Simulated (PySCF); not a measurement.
What CAM-B3LYP and PBE0 cost for C7H8O

C7H8O (SMILES c1cc(C2CC2)co1) has 16 atoms, and is taken here as neutral and with spin multiplicity 1. An NMR calculation at the PBE0/pcSseg-1 level (176 basis functions) finished in 15 s in PySCF, on 1 thread of an AMD EPYC 9R14 (Zen 4).

Neighbour distances: C–O 1.34 Å, C–C 1.36 to 1.50 Å, C–H 1.07 to 1.08 Å. NMR calculation, computed with PySCF 2.14.0 (with in-house routines). Settings: pcSseg-1 (176 functions); density fitting. PBE0 took 15 s on 1 thread of an AMD EPYC 9R14 (Zen 4). Result: mean C shielding 105.3 ppm, mean H shielding 28.51 ppm, HOMO–LUMO gap 6.93 eV.

Another geometry was used too. Neighbour distances: C–O 1.35 Å, C–C 1.36 to 1.51 Å, C–H 1.09 Å. TDDFT calculation with polarisability, computed with PySCF 2.14.0 (with in-house routines). Settings: def2-SVPD (227 functions); density fitting; continuum solvent, dichloromethane. CAM-B3LYP (6 singlets) took 30 s on 1 thread of an AMD EPYC 9R14 (Zen 4). Result: lowest singlet excitation 6.00 eV, HOMO–LUMO gap 9.03 eV.

Each time is the wall time of a single run on a shared host, where other jobs can slow it. The results hold for the settings shown, and need not be converged.
